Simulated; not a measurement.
# C3H4N2O at 2 levels of theory: results, times and hardware

C3H4N2O (SMILES Cc1conn1) has 10 atoms, and is taken here as neutral and with spin multiplicity 1. A run at the r²SCAN-D4/def2-SVP level (104 basis functions) took 1.4 s, on 2 threads of an Intel Xeon at 2.7 GHz.

Neighbour distances include: N–O 1.37 Å, C–O 1.33 Å, N–N 1.25 Å, C–N 1.36 Å. Single points, computed with an electronic-structure code. Each run used 2 threads of an Intel Xeon at 2.7 GHz.

| Method | Basis | Energy (hartree) | Wall time | Notes |
| --- | --- | --- | --- | --- |
| r²SCAN-D4 | def2-SVP (104 functions) | −300.99531 | 1.4 s | no search from other starts |
| HF | STO-3G (34 functions) | −295.81666 | 0.25 s |  |

No ratio is drawn from the two times, since the runs differ in settings.

The r²SCAN-D4/def2-SVP run was launched with `dft run input.yaml --threads 2 --pin off --max-ram 4350MiB --events-out events.jsonl --progress --plain --runs-dir runs`.

Times are wall-clock times, each measured once on a shared host, where other jobs can slow it. The program was a development build of December 2026, and later builds may differ in speed. Unless noted, its times include a search for a lower state from other starts. Results belong to these settings; their convergence is not shown here.
